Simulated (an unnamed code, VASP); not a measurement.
# The cost of calculations on Cs2CuF6

The system is a crystal of composition Cs2CuF6. A run at the r²SCAN level (9 atoms, 5×5×5 k mesh) took 7.9 min in VASP, with 1 MPI rank on an AMD EPYC 7R13 (Zen 3).

Starting cell: 9 atoms, space group Fm-3m, edges of 6.251 Å, angles of 60°, 19.19 Å³ per atom. Relaxation of cell and atoms, computed with the unnamed code. Further output: populations. Settings: plane waves to 420 eV with PAW; an 8×8×8 k mesh; spin-polarised; PBE. Result: relaxed volume 21.23 Å³/atom, no gap, net moment 1.00 μB.

Another cell: 9 atoms, space group Fm-3m, edges of 6.274 Å, angles of 60°, 19.40 Å³ per atom. Single point with forces and stress, computed with VASP 6.6.1. Settings: plane waves to 660 eV with PAW (Cs_sv, Cu, F); a 5×5×5 k mesh; no spin polarisation. r²SCAN took 7.9 min with 1 MPI rank on an AMD EPYC 7R13 (Zen 3). Result: no gap, pressure 4.7 GPa, largest force 1.545 eV/Å.

The forces show that the atoms are well away from equilibrium. The time of r²SCAN includes a first step with PBE, which took 2.0 min.

Each step of the r²SCAN run was launched with `mpirun -np 1 vasp_std > vasp.out`.

Times are wall-clock times, each measured once on a shared host, where other jobs can slow it. The unnamed code was a development build of December 2026. The results hold for the settings shown, and need not be converged.
